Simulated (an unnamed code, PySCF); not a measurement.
# The cost of calculations on C6H7

C6H7 (SMILES CC1=C[CH+]C=C1) has 13 atoms, and is taken here with a charge of +1 and with spin multiplicity 1. A run at the CCSD(T)/def2-SVP level (119 basis functions) needed 26 s in the unnamed code, on 2 threads of an Intel Xeon at 2.7 GHz.

Neighbour distances: C–C 1.34 to 1.54 Å, C–H 1.09 to 1.11 Å. Single points, run with the unnamed code. Hardware for each run: 2 threads of an Intel Xeon at 2.7 GHz.

| Method | Basis | Energy (hartree) | Correlation energy (hartree) | Wall time | Notes |
| --- | --- | --- | --- | --- | --- |
| MP2 | def2-TZVPP (284 functions) | −231.96140 | −0.91611 | 13 s | 6 frozen orbitals |
| CCSD(T) | def2-SVP (119 functions) | −231.63781 | −0.84842 | 26 s | 6 frozen orbitals |

No ratio is drawn from the two times, since the runs differ in settings.

Another geometry was used too. Neighbour distances: C–C 1.34 to 1.54 Å, C–H 1.09 to 1.12 Å. Single point, computed with PySCF 2.14.0 (with in-house routines). Settings: def2-TZVP (228 functions); density fitting; PBE0-D3(BJ). Result: energy −232.29677 hartree, HOMO–LUMO gap 2.68 eV.

Another geometry was used too. Neighbour distances: C–C 1.34 to 1.52 Å, C–H 1.07 to 1.10 Å. Single point, computed with the unnamed code. Settings: def2-SVP (119 functions); no search from other starts. r²SCAN-D4 took 2.0 s on 2 threads of an Intel Xeon at 2.7 GHz. Result: energy −232.17519 hartree.

The CCSD(T)/def2-SVP run was launched with `dft run input.yaml --threads 2 --pin off --max-ram 4350MiB --events-out events.jsonl --progress --plain --runs-dir runs`.

Each time is the wall time of a single run on a host shared with other jobs, which makes it rough. The unnamed code was a development build of December 2026, and later builds may differ in speed. Unless noted, its times include a search for a lower state from other starts. Results belong to these settings; their convergence is not shown here.
